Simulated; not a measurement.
# The cost of calculations on MgZnH

MgZnH (SMILES [MgH][Zn]) has 3 atoms, and is taken here as neutral and with spin multiplicity 2. A geometry optimisation at the B3LYP-D4/def2-TZVP level (86 basis functions) needed 51 s, on 1 thread of an Arm Neoverse V1. Every run below took under five minutes.

Neighbour distances at the start: Mg–Zn 2.85 Å, Mg–H 1.75 Å. Geometry optimisations, computed with an electronic-structure code. Settings: def2-TZVP (86 functions); unrestricted.
- B3LYP-D4: 51 s on 1 thread of an Arm Neoverse V1; energy −1980.10895 hartree, dipole 1.48 D
- PBE0-D4: 62 s on 1 thread of an Arm Neoverse V2; energy −1979.66998 hartree, dipole 0.85 D

No cost ratio is given, since the runs differ in hardware.

The B3LYP-D4 run was launched with `dft run input.yaml --threads 1 --pin off --max-ram 2560MiB --backend cpu --events-out ev --progress --plain --runs-dir out`.

Times are wall-clock times, each measured once on a shared host, where other jobs can slow it. The times of the program are those of a development build of December 2026. Unless noted, its times include a search for a lower state from other starts. Results belong to these settings; their convergence is not shown here.
